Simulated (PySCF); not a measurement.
# DyH6O3 at 4 levels of theory: results, times and hardware

DyH6O3 has 10 atoms, and is taken here with a charge of +3 and with spin multiplicity 1. A run at the TPSSh level (105 basis functions) took 7.2 s in PySCF, on 2 threads of an Arm Neoverse V2, building on an earlier run. Every run below took under ten seconds.

Neighbour distances: Dy–O 2.26 Å, O–H 0.99 Å. Single points with forces, run with PySCF 2.14.0. Settings: Dy lcecp-1-SVP with ECP55, O def2-SVP, H def2-SVP (105 functions); density fitting; 9 f electrons in the core, outside the multiplicity; started from an earlier run. Hardware for each run: 2 threads of an Arm Neoverse V2.
- BLYP: 4.7 s; energy −265.03548 hartree, HOMO–LUMO gap 5.29 eV
- revPBE: 4.8 s; energy −265.07204 hartree, HOMO–LUMO gap 5.46 eV
- HF: 2.2 s; energy −263.57232 hartree, HOMO–LUMO gap 16.21 eV
- TPSSh: 7.2 s; energy −265.10213 hartree, HOMO–LUMO gap 6.86 eV

No ratio to BLYP is drawn for TPSSh, because of a start from an earlier run.

The TPSSh run was launched with `OMP_NUM_THREADS=2 python run.py`.

Times are wall-clock times, each measured once on a shared host, where other jobs can slow it. Results belong to these settings; their convergence is not shown here.
